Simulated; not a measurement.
C3H9NbO at 2 levels of theory: results, times and hardware

C3H9NbO has 14 atoms, and is taken here with a charge of +1 and with spin multiplicity 2. A run at the RPA@HF/cc-pVTZ-DK level (323 basis functions) needed 4.7 min, on 4 threads of an Arm Neoverse V1. Every run below took under five minutes.

Neighbour distances: Nb–O 1.69 Å, Nb–C 2.15 Å, C–H 1.09 to 1.10 Å. Single point, computed with an electronic-structure code. Settings: cc-pVTZ-DK (323 functions); unrestricted. RPA@HF (18 frozen orbitals) took 4.7 min on 4 threads of an Arm Neoverse V1. Result: energy −4012.19851 hartree, correlation energy −1.40434 hartree.

Another geometry was used too. Neighbour distances: Nb–O 1.84 Å, Nb–C 1.98 to 2.20 Å, C–H 0.93 to 1.29 Å. The geometry need not be a minimum. Single point with forces, run with an electronic-structure code. Settings: def2-SVP (132 functions); unrestricted; core potential. r²SCAN50 took 80 s on 4 threads of an Arm Neoverse V1. Result: energy −251.15133 hartree.

The RPA@HF/cc-pVTZ-DK run was launched with:
    dft run in.yaml --threads 4 --pin off --events-out ev --progress --plain --max-ram 11315MiB

Times are wall-clock times, each measured once on a host shared with other jobs, which makes it rough. The times of the program are those of a development build of December 2026. Unless noted, its times include a search for a lower state from other starts. The results hold for the settings shown, and need not be converged.
